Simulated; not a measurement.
# Timings for LuAg3O3: PBE and r²SCAN

The system is a crystal of composition LuAg3O3. A run at the r²SCAN level (7 atoms, 12×12×4 k mesh) finished in 83 s, on 1 thread of an Intel Xeon Platinum 8488C (Sapphire Rapids).

Cell: 7 atoms, space group P3m1, edges of 3.401, 3.401 and 11.493 Å, angles of 90°, 90° and 120°, 16.45 Å³ per atom. Single points with forces and stress, computed with an electronic-structure code. Settings: no spin polarisation. Each run used 1 thread of an Intel Xeon Platinum 8488C (Sapphire Rapids).

| Method | Basis | k mesh | Gap (eV) | Pressure (GPa) | Largest force (eV/Å) | Wall time |
| --- | --- | --- | --- | --- | --- | --- |
| PBE | PAW, 420 eV | 6×6×2 | none | 0.0 | 0.055 | 7.7 s |
| r²SCAN | PAW, 500 eV | 12×12×4 | none | −3.2 | 0.110 | 83 s |

No ratio is drawn from the two times, since the runs differ in settings.

The r²SCAN run was launched with `dft run input.yaml --threads 1 --pin off --max-ram 2560MiB --backend cpu --events-out ev --progress --plain --runs-dir out`.

Each time is the wall time of a single run on a shared host, where other jobs can slow it. The program was a development build of December 2026, and later builds may differ in speed. The results hold for the settings shown, and need not be converged.
